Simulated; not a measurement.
# The cost of calculations on Li5TaO5

The system is a crystal of composition Li5TaO5. A run at the HSE06 level (11 atoms, 4×4×4 k mesh) took 1.9 min, on one NVIDIA H100 GPU and 2 threads of an AMD EPYC 7R13 (Zen 3). Every run below took under five minutes.

Cell: 11 atoms, space group C2/m, edges of 5.249, 5.249 and 5.794 Å, angles of 107.2°, 107.2° and 44.7°, 9.67 Å³ per atom. Single points with forces, stress and bands on a path, computed with an electronic-structure code. Settings: no spin polarisation. Hardware for each run: one NVIDIA H100 GPU and 2 threads of an AMD EPYC 7R13 (Zen 3).
- PBE (plane waves to 420 eV with PAW; 8×8×6 mesh): 36 s; gap 3.91 eV, pressure 3.8 GPa, largest force 0.292 eV/Å
- r²SCAN (plane waves to 500 eV with PAW; 8×8×6 mesh): 40 s; gap 4.35 eV, pressure 0.0 GPa, largest force 0.002 eV/Å
- HSE06 (plane waves to 420 eV with PAW; 4×4×4 mesh; also fields on a grid): 1.9 min; gap 5.43 eV, pressure −0.8 GPa, largest force 0.179 eV/Å
- PBE0 (plane waves to 420 eV with PAW; 4×4×4 mesh): 1.8 min; gap 6.20 eV, pressure −0.8 GPa, largest force 0.176 eV/Å

No ratio to PBE is drawn for r²SCAN, HSE06 or PBE0, since the runs differ in settings.

Starting cell: 11 atoms, space group C2/m, edges of 5.308, 5.308 and 5.846 Å, angles of 107.3°, 107.3° and 44.5°, 9.95 Å³ per atom. Relaxations of cell and atoms, computed with an electronic-structure code. Settings: a 6×6×4 k mesh; no spin polarisation.
- PBE (plane waves to 420 eV with PAW): 14 s on 4 threads of an Arm Neoverse V1; relaxed volume 9.95 Å³/atom, gap 3.84 eV
- r²SCAN (plane waves to 500 eV with PAW): 46 s on one NVIDIA H100 GPU and 2 threads of an AMD EPYC 7R13 (Zen 3); relaxed volume 9.67 Å³/atom, gap 4.38 eV

No cost ratio is given, since the runs differ in hardware and settings.

Each time is the wall time of a single run on a host shared with other jobs, which makes it rough. Other jobs may have used the GPU too. The times of the program are those of a development build of December 2026. Gaps are read on the k mesh, which can miss the band edges. Results belong to these settings; their convergence is not shown here.
